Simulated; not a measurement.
# BO: results and run times by method

BO has 2 atoms, and is taken here with a charge of +1 and with spin multiplicity 5, which need not be its ground state. A run at the CCSDT(Q)/cc-pVTZ level (60 basis functions) took 45 s, on 1 thread of an Arm Neoverse V1.

Neighbour distances: B–O 1.40 Å. Single points, computed with an electronic-structure code.

| Method | Basis | Energy (hartree) | Correlation energy (hartree) | Wall time | Hardware | Notes |
| --- | --- | --- | --- | --- | --- | --- |
| PBE | cc-pVTZ (60 functions) | −99.20646 | – | 0.87 s | 1 thread, Arm Neoverse V1 | unrestricted |
| B97M-V | cc-pVTZ (60 functions) | −99.31628 | – | 3.0 s | 1 thread, Arm Neoverse V1 | unrestricted |
| r²SCAN | cc-pVTZ (60 functions) | −99.29107 | – | 2.1 s | 1 thread, Arm Neoverse V1 | unrestricted; also forces |
| HF | cc-pVTZ (60 functions) | −98.96832 | – | 0.24 s | 1 thread, Arm Neoverse V1 | unrestricted |
| B3LYP | cc-pVTZ (60 functions) | −99.33281 | – | 0.84 s | 1 thread, Arm Neoverse V1 | unrestricted |
| HSE06 | cc-pVTZ (60 functions) | −99.22000 | – | 0.84 s | 1 thread, Arm Neoverse V1 | unrestricted |
| PBE0 | cc-pVTZ (60 functions) | −99.22495 | – | 0.81 s | 1 thread, Arm Neoverse V1 | unrestricted; also forces |
| B2PLYP | cc-pVTZ (60 functions) | −99.26607 | – | 0.93 s | 1 thread, Arm Neoverse V1 | 2 frozen orbitals; unrestricted |
| MP2 | 6-31++G** (38 functions) | −99.04463 | −0.10980 | 0.21 s | 1 thread, Arm Neoverse V1 | 2 frozen orbitals; unrestricted |
| RPA@PBE | cc-pVTZ (60 functions) | −99.28444 | −0.32933 | 1.2 s | 1 thread, Arm Neoverse V1 | 2 frozen orbitals; unrestricted |
| SC-NEVPT2(6,6) | cc-pVDZ (28 functions) | −99.05534 | – | 0.51 s | 1 thread, Arm Neoverse V2 | frozen core; restricted open-shell |
| CCSD(T) | cc-pVTZ (60 functions) | −99.15021 | −0.18189 | 6.5 s | 1 thread, Arm Neoverse V1 | 2 frozen orbitals; unrestricted; also forces |
| CCSD(T) | def2-QZVPP (114 functions) | −99.17206 | −0.19501 | 3.0 s | 4 threads, Arm Neoverse V2 | 2 frozen orbitals; unrestricted |
| CCSDT | aug-cc-pVDZ (46 functions) | −99.08620 | −0.14351 | 93 s | 1 thread, Arm Neoverse V1 | 2 frozen orbitals; unrestricted; no search from other starts; also forces |
| CCSDT(Q) | cc-pVTZ (60 functions) | −99.15083 | −0.18251 | 45 s | 1 thread, Arm Neoverse V1 | 2 frozen orbitals; unrestricted |
| CCSDTQ | 6-31G (18 functions) | −98.97116 | −0.07084 | 13 s | 1 thread, Arm Neoverse V1 | 2 frozen orbitals; unrestricted |
| full CI | 6-31G (18 functions) | −98.97110 | – | 3.9 s | 1 thread, Arm Neoverse V1 | 2 frozen orbitals; restricted open-shell |

No ratio to PBE/cc-pVTZ is drawn for the higher levels, because of different hardware or settings or searches for a lower state. CCSDT(Q)/cc-pVTZ lies 0.62 millihartree below CCSD(T)/cc-pVTZ.

The CCSDT(Q)/cc-pVTZ run was launched with `dft run in.yaml --threads 1 --pin off --events-out ev --progress --plain --max-ram 2393MiB`.

Each time is the wall time of a single run on a shared host, where other jobs can slow it. The times of the program are those of a development build of December 2026. Unless noted, its times include a search for a lower state from other starts. The results hold for the settings shown, and need not be converged.
